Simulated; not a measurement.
# Timings for CHFOSi: r²SCAN, CCSD(T) and more

CHFOSi (SMILES [O-][Si]=CF) has 5 atoms, and is taken here with a charge of −1 and with spin multiplicity 2. A run at the CCSD(T)/def2-SVPD level (98 basis functions) needed 30 s, on 2 threads of an Arm Neoverse V1. Every run below took under a minute.

Neighbour distances: Si–O 1.59 Å, Si–C 1.91 Å, C–F 1.39 Å, C–H 1.11 Å. Single points, run with an electronic-structure code. Settings: unrestricted. Each one ran with 2 threads of an Arm Neoverse V1.

| Method | Basis | Energy (hartree) | Correlation energy (hartree) | Wall time | Notes |
| --- | --- | --- | --- | --- | --- |
| MP2 | def2-TZVPPD (182 functions) | −502.49026 | −0.74246 | 12 s | 8 frozen orbitals |
| CCSD(T) | def2-SVPD (98 functions) | −502.04476 | −0.65518 | 30 s | 8 frozen orbitals |

No cost ratio is given, since the runs differ in settings. ⟨S²⟩ of the unrestricted determinant reaches 1.03, against 0.75 for a pure spin state.

Another geometry was used too. Neighbour distances: Si–O 1.54 Å, Si–C 1.83 Å, C–F 1.46 Å, C–H 1.10 Å. Single point, run with an electronic-structure code. Settings: def2-SVPD (98 functions); unrestricted; no search from other starts. r²SCAN-D4 took 2.8 s on 2 threads of an Arm Neoverse V1. Result: energy −502.87432 hartree.

The CCSD(T)/def2-SVPD run was launched with `dft run input.yaml --threads 2 --pin off --max-ram 4350MiB --events-out events.jsonl --progress --plain --runs-dir runs`.

Times are wall-clock times, each measured once on a host shared with other jobs, which makes it rough. The times of the program are those of a development build of December 2026. Unless noted, its times include a search for a lower state from other starts. Results belong to these settings; their convergence is not shown here.
